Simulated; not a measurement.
# What PBE and CCSD(T) cost for C2H9GaN

C2H9GaN has 13 atoms, and is taken here with a charge of −1 and with spin multiplicity 1. A run at the CCSD(T)/def2-SVPD level (170 basis functions) took 79 s, on 2 threads of an Arm Neoverse V2, building on an earlier run. Every run below took under five minutes.

Neighbour distances: Ga–N 1.97 Å, C–N 1.43 Å, Ga–H 1.62 to 1.64 Å, C–H 1.11 to 1.13 Å. Single points, computed with an electronic-structure code. Settings: no search from other starts. Hardware for each run: 2 threads of an Arm Neoverse V2.

| Method | Basis | Energy (hartree) | Correlation energy (hartree) | HOMO–LUMO gap (eV) | Wall time | Notes |
| --- | --- | --- | --- | --- | --- | --- |
| BLYP-D4 | def2-TZVPD (246 functions) | −2061.31546 | – | 2.87 | 5.5 s | started from an earlier run |
| PBE-D4 | def2-TZVPD (246 functions) | −2060.82859 | – | 2.94 | 5.0 s | started from an earlier run |
| r²SCAN-D4 | def2-TZVPD (246 functions) | −2061.20835 | – | 3.76 | 11 s | started from an earlier run; also forces |
| HF | 6-31G (72 functions) | −2058.25623 | – | 11.59 | 0.65 s |  |
| HSE06-D4 | def2-TZVPD (246 functions) | −2060.87626 | – | 3.96 | 7.0 s | started from an earlier run |
| PBE0-D4 | def2-TZVPD (246 functions) | −2060.88633 | – | 4.66 | 6.5 s | started from an earlier run |
| ωB97M-V | def2-TZVPD (246 functions) | −2061.10924 | – | 7.58 | 22 s | started from an earlier run |
| MP2 | def2-TZVPD (246 functions) | −2059.53482 | −0.82681 | – | 7.0 s | 12 frozen orbitals; started from an earlier run |
| RPA@PBE | def2-TZVPD (246 functions) | −2060.01079 | −1.36948 | – | 12 s | 12 frozen orbitals; started from an earlier run |
| CCSD(T) | def2-SVPD (170 functions) | −2059.13838 | −0.81920 | – | 79 s | 12 frozen orbitals; started from an earlier run |

No ratio to PBE-D4/def2-TZVPD is drawn for the higher levels, because of different settings or a start from an earlier run. The highest filled level lies above zero in at least one run, where the extra charge is then held only by the finite basis.

The CCSD(T)/def2-SVPD run was launched with `dft run in.yaml --threads 2 --pin off --events-out ev --progress --plain --max-ram 4352MiB`.

Times are wall-clock times, each measured once on a host shared with other jobs, which makes it rough. The times of the program are those of a development build of December 2026. Results belong to these settings; their convergence is not shown here.
